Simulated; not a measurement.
# The cost of calculations on CH2CaNaS

CH2CaNaS has 6 atoms, and is taken here with a charge of −1 and with spin multiplicity 1. A run at the CCSD(T)/def2-SVPD level (108 basis functions) finished in 17 s, on 2 threads of an Arm Neoverse V2.

Neighbour distances include: Ca–S 2.63 Å, Na–Ca 3.17 Å, Na–S 2.66 Å, Ca–C 2.39 Å. Single points, run with an electronic-structure code. Each run used 2 threads of an Arm Neoverse V2.

| Method | Basis | Energy (hartree) | Correlation energy (hartree) | HOMO–LUMO gap (eV) | Wall time | Notes |
| --- | --- | --- | --- | --- | --- | --- |
| PBE0 | def2-TZVPD (172 functions) | −1276.98127 | – | 1.20 | 7.2 s | also forces |
| MP2 | def2-TZVPPD (193 functions) | −1275.96853 | −0.75989 | – | 7.2 s | 12 frozen orbitals |
| CCSD(T) | def2-SVPD (108 functions) | −1275.40938 | −0.51345 | – | 17 s | 12 frozen orbitals |

No ratio to PBE0/def2-TZVPD is drawn for MP2/def2-TZVPPD or CCSD(T)/def2-SVPD, since the runs differ in settings. The highest filled level lies above zero in at least one run, where the extra charge is then held only by the finite basis.

The CCSD(T)/def2-SVPD run was launched with `dft run input.yaml --threads 2 --pin off --max-ram 4350MiB --events-out events.jsonl --progress --plain --runs-dir runs`.

Times are wall-clock times, each measured once on a host shared with other jobs, which makes it rough. The times of the program are those of a development build of December 2026. Unless noted, its times include a search for a lower state from other starts. The results hold for the settings shown, and need not be converged.
